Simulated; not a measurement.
Timings for RuNH: PBE, B2PLYP and more

RuNH has 3 atoms, and is taken here as neutral and with spin multiplicity 3, which need not be its ground state. A run at the B2PLYP/def2-QZVPP level (175 basis functions) finished in 3.3 s, on one NVIDIA H100 GPU and 2 threads of an AMD EPYC 7R13 (Zen 3). Every run below took under ten minutes.

Neighbour distances: Ru–N 1.64 Å, N–H 1.03 Å. Single points, computed with an electronic-structure code. Settings: core potential.

Method    Basis                       Energy (hartree)  Correlation energy (hartree)  Wall time  Hardware                                            Notes
BLYP      def2-QZVPP (175 functions)  −150.14652        –                             5.5 s      1 × NVIDIA H100 + 2 threads, AMD EPYC 7R13 (Zen 3)  unrestricted
PBE       def2-QZVPP (175 functions)  −150.13928        –                             3.6 s      1 × NVIDIA H100 + 2 threads, AMD EPYC 7R13 (Zen 3)  unrestricted
B97M-V    def2-QZVPP (175 functions)  −150.14638        –                             9.5 s      1 × NVIDIA H100 + 2 threads, AMD EPYC 7R13 (Zen 3)  unrestricted
r²SCAN    def2-QZVPP (175 functions)  −150.17750        –                             10 s       1 × NVIDIA H100 + 2 threads, AMD EPYC 7R13 (Zen 3)  unrestricted
HF        def2-QZVPP (175 functions)  −149.06715        –                             71 s       1 thread, AMD EPYC 7R13 (Zen 3)                     unrestricted
B3LYP     def2-QZVPP (175 functions)  −150.19910        –                             3.8 s      1 × NVIDIA H100 + 2 threads, AMD EPYC 7R13 (Zen 3)  unrestricted
PBE0      def2-QZVPP (175 functions)  −150.08335        –                             6.5 s      1 × NVIDIA H100 + 2 threads, AMD EPYC 7R13 (Zen 3)  unrestricted
ωB97M-V   def2-QZVPP (175 functions)  −150.04382        –                             5.0 s      1 × NVIDIA H100 + 2 threads, AMD EPYC 7R13 (Zen 3)  unrestricted
B2PLYP    def2-QZVPP (175 functions)  −149.94377        –                             3.3 s      1 × NVIDIA H100 + 2 threads, AMD EPYC 7R13 (Zen 3)  5 frozen orbitals; unrestricted
MP2       def2-SVP (50 functions)     −149.49907        −0.57035                      14 s       1 thread, AMD EPYC                                  no frozen orbitals; restricted open-shell
RPA@PBE   def2-SVP (50 functions)     −149.49248        −0.59193                      48 s       1 thread, AMD EPYC                                  5 frozen orbitals; unrestricted
CCSDT(Q)  def2-SVP (50 functions)     −149.35291        −0.42419                      7.7 min    1 thread, AMD EPYC                                  5 frozen orbitals; restricted open-shell

No ratio to PBE/def2-QZVPP is drawn for the higher levels, because of different hardware or settings or searches for a lower state. ⟨S²⟩ of the unrestricted determinant reaches 2.69, against 2.00 for a pure spin state. The T1 diagnostic reaches 0.068, so coupled cluster is less dependable here than usual.

The B2PLYP/def2-QZVPP run was launched with:
    dft run in.yaml --threads 2 --pin off --events-out ev --progress --plain --max-ram 23808MiB --backend cuda --devices 0, --max-vram 18GiB

Each time is the wall time of a single run on a host shared with other jobs, which makes it rough. Other jobs may have used the GPU too. The times of the program are those of a development build of December 2026. Unless noted, its times include a search for a lower state from other starts. The results hold for the settings shown, and need not be converged.
